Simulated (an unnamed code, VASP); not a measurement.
# Be4Se3S at 4 levels of theory: results, times and hardware

The system is a crystal of composition Be4Se3S. A run at the HSE06 level (8 atoms, 4×4×4 k mesh) finished in 80 s in the unnamed code, on one NVIDIA H100 GPU and 2 threads of an AMD EPYC 7R13 (Zen 3).

Cell: 8 atoms, space group I-42m, edges of 6.230 Å, angles of 131.8°, 131.8° and 70.6°, 16.46 Å³ per atom. Single points with forces, stress and bands on a path, computed with the unnamed code. Settings: no spin polarisation.
- PBE (plane waves to 420 eV with PAW; 8×8×8 mesh): 16 s on 2 threads of an AMD EPYC 7R13 (Zen 3); gap 2.62 eV, pressure 0.6 GPa, largest force 0.032 eV/Å
- r²SCAN (plane waves to 500 eV with PAW; 8×8×8 mesh): 21 s on 2 threads of an AMD EPYC 7R13 (Zen 3); gap 3.08 eV, pressure 0.0 GPa, largest force 0.001 eV/Å
- HSE06 (plane waves to 420 eV with PAW; 4×4×4 mesh): 80 s on one NVIDIA H100 GPU and 2 threads of an AMD EPYC 7R13 (Zen 3); gap 3.48 eV, pressure −0.8 GPa, largest force 0.008 eV/Å
- PBE0 (plane waves to 420 eV with PAW; 4×4×4 mesh): 81 s on one NVIDIA H100 GPU and 2 threads of an AMD EPYC 7R13 (Zen 3); gap 4.16 eV, pressure −0.8 GPa, largest force 0.009 eV/Å

No ratio to PBE is drawn for r²SCAN, HSE06 or PBE0, since the runs differ in hardware or settings.

Starting cell: 8 atoms, space group I-42m, edges of 6.247 Å, angles of 131.8°, 131.8° and 70.6°, 16.59 Å³ per atom. Relaxation of cell and atoms, computed with VASP 6.6.1. Settings: plane waves to 660 eV with PAW (Be, S, Se); a 6×6×6 k mesh; no spin polarisation. r²SCAN result: relaxed volume 16.52 Å³/atom, gap 3.09 eV.

Each step of the r²SCAN (VASP) run was launched with `mpirun -np 1 vasp_std > vasp.out`.

Each time is the wall time of a single run on a shared host, where other jobs can slow it. Other jobs may have used the GPU too. The unnamed code was a development build of December 2026, and later builds may differ in speed. Gaps are read on the k mesh, which can miss the band edges. The results hold for the settings shown, and need not be converged.
